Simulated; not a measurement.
# How long does r²SCAN take for C3H2FNa?

C3H2FNa has 7 atoms, and is taken here as neutral and with spin multiplicity 1. A run at the r²SCAN-D4/def2-SVP level (81 basis functions) took 2.4 s, on 1 thread of an Arm Neoverse V1. Every run below took under ten seconds.

Neighbour distances include: Na–F 1.96 Å, Na–C 2.24 to 3.00 Å, C–F 1.49 Å, C–C 1.21 to 1.41 Å. Single points, computed with an electronic-structure code. Each one ran with 1 thread of an Arm Neoverse V1.
- r²SCAN-D4 (def2-SVP, 81 functions; no search from other starts): 2.4 s; energy −377.18181 hartree
- HF (STO-3G, 31 functions): 0.18 s; energy −371.14185 hartree

No cost ratio is given, since the runs differ in settings.

The r²SCAN-D4/def2-SVP run was launched with `dft run input.yaml --threads 1 --pin off --max-ram 2610MiB --events-out events.jsonl --progress --plain --runs-dir runs`.

Each time is the wall time of a single run on a host shared with other jobs, which makes it rough. The times of the program are those of a development build of December 2026. Unless noted, its times include a search for a lower state from other starts. The results hold for the settings shown, and need not be converged.
